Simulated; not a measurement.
# How long does RPA@PBE take for C5H11InN2?

C5H11InN2 has 19 atoms, and is taken here as neutral and with spin multiplicity 1. A run at the RPA@PBE/def2-TZVP level (333 basis functions) took 11 s, on 4 threads of an Intel Xeon 6975P-C (Granite Rapids), building on an earlier run.

Neighbour distances include: In–C 2.33 Å, C–N 1.36 to 1.46 Å, C–C 1.37 Å, In–H 1.76 to 1.77 Å. Single points, run with an electronic-structure code. Settings: def2-TZVP (333 functions); no search from other starts; core potential; started from an earlier run. Hardware for each run: 4 threads of an Intel Xeon 6975P-C (Granite Rapids).

| Method | Energy (hartree) | Correlation energy (hartree) | HOMO–LUMO gap (eV) | Dipole (D) | Wall time | Notes |
| --- | --- | --- | --- | --- | --- | --- |
| LDA | −493.81609 | – | 4.20 | – | 1.9 s |  |
| PBE-D4 | −496.47183 | – | 4.30 | 7.52 | 3.7 s | also forces |
| r²SCAN-D4 | −496.74326 | – | 4.75 | – | 4.8 s |  |
| HF | −493.89704 | – | 11.99 | – | 3.3 s |  |
| PBE0-D4 | −496.49725 | – | 6.40 | – | 6.5 s |  |
| ωB97M-V | −496.65680 | – | 10.56 | – | 11 s |  |
| MP2 | −495.40996 | −1.51291 | – | – | 7.0 s | 11 frozen orbitals |
| RPA@PBE | −496.19042 | −2.38810 | – | – | 11 s | 11 frozen orbitals |

No ratio to PBE-D4 is drawn for the higher levels, since the runs differ in settings.

The RPA@PBE run was launched with `dft run in.yaml --threads 4 --pin off --events-out ev --progress --plain --max-ram 4787MiB`.

Each time is the wall time of a single run on a host shared with other jobs, which makes it rough. The times of the program are those of a development build of December 2026. Results belong to these settings; their convergence is not shown here.
